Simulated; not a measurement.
# The cost of calculations on Ga32N31F

The system is a supercell of composition Ga32N31F. A run at the HSE06 level (64 atoms, 1×1×1 shifted k mesh) finished in 14 s, on one NVIDIA GB200 GPU and 8 threads of an Arm Neoverse V2. Every run below took under a minute.

Cell: 64 atoms, edges of 8.996 Å, angles of 90°, 11.38 Å³ per atom. Single point with forces, populations and analysis of states, computed with an electronic-structure code. Settings: plane waves to 420 eV with PAW; a 1×1×1 shifted k mesh; no spin polarisation; symmetry off. HSE06 took 14 s on one NVIDIA GB200 GPU and 8 threads of an Arm Neoverse V2. Result: gap 2.72 eV, largest force 0.234 eV/Å.

Starting cell: 64 atoms, edges of 8.996 Å, angles of 90°, 11.38 Å³ per atom. Its atoms' positions may differ from those above. Relaxation of the atoms, computed with an electronic-structure code. Further output: populations. Settings: plane waves to 420 eV with PAW; a 1×1×1 shifted k mesh; no spin polarisation; symmetry off. PBEsol took 8.6 s on one NVIDIA GB200 GPU and 8 threads of an Arm Neoverse V2. Result: gap 1.77 eV.

The HSE06 run was launched with `dft run in.yaml --threads 8 --pin off --max-ram 118750MiB --runs-dir r --events-out ev --progress --plain --backend cuda --devices 0, --max-vram 170GiB`.

Each time is the wall time of a single run on a host shared with other jobs, which makes it rough. Other jobs may have used the GPU too. The times of the program are those of a development build of December 2026. Gaps lie between the cell's highest filled and lowest empty level on the k mesh. The 1×1×1 mesh is coarse, and a denser one would cost more. The results hold for the settings shown, and need not be converged.
